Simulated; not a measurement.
# Timings for C4H10Sn: HF and r²SCAN

C4H10Sn has 15 atoms, and is taken here as neutral and with spin multiplicity 1. A run at the r²SCAN-D4/def2-SVP level (132 basis functions) finished in 2.6 s, on 2 threads of an Arm Neoverse V2. Every run below took under ten seconds.

Neighbour distances: C–C 1.34 to 1.49 Å, Sn–H 1.79 Å, C–H 1.08 to 1.09 Å. No bond of normal length joins C4H8 and SnH2, which come within 2.77 Å. Single points, run with an electronic-structure code. Each run used 2 threads of an Arm Neoverse V2.
- r²SCAN-D4 (def2-SVP, 132 functions; no search from other starts; core potential): 2.6 s; energy −372.54998 hartree
- HF (STO-3G, 57 functions): 0.48 s; energy −6118.62850 hartree

No cost ratio is given, since the runs differ in settings.

The r²SCAN-D4/def2-SVP run was launched with `dft run input.yaml --threads 2 --pin off --max-ram 4350MiB --events-out events.jsonl --progress --plain --runs-dir runs`.

Times are wall-clock times, each measured once on a shared host, where other jobs can slow it. The times of the program are those of a development build of December 2026. Unless noted, its times include a search for a lower state from other starts. The results hold for the settings shown, and need not be converged.
